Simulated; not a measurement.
# The cost of calculations on AlBSiNH4OCl

AlBSiNH4OCl has 10 atoms, and is taken here as neutral and with spin multiplicity 1. A geometry optimisation at the B3LYP/def2-SVP level (116 basis functions) finished in 35 s, on 2 threads of an Intel Xeon 6975P-C (Granite Rapids). Every run below took under a minute.

Neighbour distances at the start include: Al–Si 2.25 Å, B–Cl 1.86 Å, Al–O 1.89 Å, Si–N 1.74 Å. Geometry optimisation, run with an electronic-structure code. Settings: def2-SVP (116 functions). B3LYP took 35 s on 2 threads of an Intel Xeon 6975P-C (Granite Rapids). Result: energy −1149.11046 hartree, dipole 2.41 D.

Neighbour distances at the start include: Al–Si 2.47 Å, B–Cl 1.77 Å, Al–O 1.72 Å, Si–N 1.83 Å. Geometry optimisation, run with an electronic-structure code. Settings: def2-SVP (116 functions). LDA took 24 s on 1 thread of an AMD EPYC 9R14 (Zen 4). Result: energy −1144.08654 hartree, dipole 2.06 D.

The B3LYP run was launched with `dft run input.yaml --threads 2 --pin off --max-ram 3072MiB --backend cpu --events-out ev --progress --plain --runs-dir out`.

Each time is the wall time of a single run on a host shared with other jobs, which makes it rough. The program was a development build of December 2026, and later builds may differ in speed. Unless noted, its times include a search for a lower state from other starts. The results hold for the settings shown, and need not be converged.
